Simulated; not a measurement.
# The cost of calculations on CH5AlBNS

CH5AlBNS (SMILES [BH2][Al]([SH])[CH]=N) has 10 atoms, and is taken here as neutral and with spin multiplicity 1. A run at the CCSD(T)/def2-TZVPP level (247 basis functions) took 77 s, on 4 threads of an Arm Neoverse V2. Every run below took under five minutes.

Neighbour distances include: Al–S 2.19 Å, Al–C 1.99 Å, Al–B 2.12 Å, C–N 1.27 Å. Single points, computed with an electronic-structure code. Each one ran with 4 threads of an Arm Neoverse V2.

| Method | Basis | Energy (hartree) | Correlation energy (hartree) | HOMO–LUMO gap (eV) | Dipole (D) | Wall time | Notes |
| --- | --- | --- | --- | --- | --- | --- | --- |
| PBE-D4 | def2-TZVPP (247 functions) | −760.90580 | – | 1.77 | 2.35 | 2.0 s | also forces |
| r²SCAN-D4 | def2-TZVPP (247 functions) | −761.24321 | – | 2.27 | 2.62 | 3.7 s | also forces |
| PBE0-D4 | def2-TZVPP (247 functions) | −760.97198 | – | 3.94 | – | 2.2 s |  |
| ωB97M-V | def2-TZVPP (247 functions) | −761.27825 | – | 8.07 | 2.99 | 8.5 s | also forces |
| ωB97X-V | def2-TZVPP (247 functions) | −761.23555 | – | 8.45 | – | 6.0 s |  |
| B2PLYP | def2-TZVPP (247 functions) | −761.02223 | – | – | – | 4.0 s | 13 frozen orbitals |
| MP2 | def2-QZVPP (461 functions) | −760.18607 | −0.75597 | – | – | 16 s | 13 frozen orbitals |
| CCSD(T) | def2-TZVPP (247 functions) | −760.19930 | −0.79264 | – | – | 77 s | 13 frozen orbitals |

With matching settings and hardware, r²SCAN-D4/def2-TZVPP took about 1.8 times as long as PBE-D4/def2-TZVPP, and ωB97M-V/def2-TZVPP about 4.3 times. No ratio to PBE-D4/def2-TZVPP is drawn for the other higher levels, since the runs differ in settings.

The CCSD(T)/def2-TZVPP run was launched with `dft run in.yaml --threads 4 --pin off --events-out ev --progress --plain --max-ram 10444MiB`.

Each time is the wall time of a single run on a shared host, where other jobs can slow it. The times of the program are those of a development build of December 2026. Unless noted, its times include a search for a lower state from other starts. The results hold for the settings shown, and need not be converged.
